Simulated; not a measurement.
What PBE and r²SCAN cost for TiN

The system is a crystal of composition TiN. A run at the r²SCAN level (4 atoms, 7×7×7 k mesh) needed 7.3 s, on 4 threads of an Arm Neoverse N1. Every run below took under ten seconds.

Starting cell: 2 atoms, space group Pm-3m, edges of 2.900 Å, angles of 90°, 12.20 Å³ per atom. Relaxation of cell and atoms, run with an electronic-structure code. Further output: populations. Settings: plane waves to 420 eV with PAW; a 6×6×6 k mesh; spin-polarised. PBE took 5.2 s on 1 thread of an AMD EPYC 9R45 (Zen 5). Result: relaxed volume 9.16 Å³/atom, no gap, net moment 0.14 μB.

Another cell: 4 atoms, space group Pm-3m, edges of 3.779, 3.779 and 5.345 Å, angles of 45°, 45° and 60°, 9.54 Å³ per atom. Single point with forces, stress and populations, computed with an electronic-structure code. Settings: plane waves to 500 eV with PAW; a 7×7×7 k mesh; spin-polarised. r²SCAN took 7.3 s on 4 threads of an Arm Neoverse N1. Result: no gap, pressure −14.0 GPa.

The r²SCAN run was launched with:
    dft run input.yaml --threads 4 --pin off --max-ram 6144MiB --backend cpu --events-out ev --progress --plain --runs-dir out

Each time is the wall time of a single run on a host shared with other jobs, which makes it rough. The program was a development build of December 2026, and later builds may differ in speed. Some runs may not have reached the lowest state. Results belong to these settings; their convergence is not shown here.
